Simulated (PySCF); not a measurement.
# The cost of calculations on C3H4BrF3

C3H4BrF3 (SMILES FC(F)(F)CCBr) has 11 atoms, and is taken here as neutral and with spin multiplicity 1. An NMR calculation at the PBE0/pcSseg-1 level (163 basis functions) took 38 s in PySCF, on 1 thread of an Arm Neoverse N1. Every run below took under a minute.

Neighbour distances: C–Br 1.95 Å, C–F 1.34 Å, C–C 1.52 Å, C–H 1.09 Å. NMR calculations, run with PySCF 2.14.0 (with in-house routines). Settings: density fitting. Hardware for each run: 1 thread of an Arm Neoverse N1.

| Method | Basis | Mean C shielding (ppm) | Mean H shielding (ppm) | HOMO–LUMO gap (eV) | Wall time | Notes |
| --- | --- | --- | --- | --- | --- | --- |
| LDA | 6-311G** (176 functions) | 110.4 | 28.51 | 5.41 | 39 s |  |
| PBE0 | pcSseg-1 (163 functions) | 115.5 | 28.60 | 7.93 | 38 s | also field gradients and fields on a grid |

No cost ratio is given, since the runs differ in settings.

Each time is the wall time of a single run on a host shared with other jobs, which makes it rough. Results belong to these settings; their convergence is not shown here.
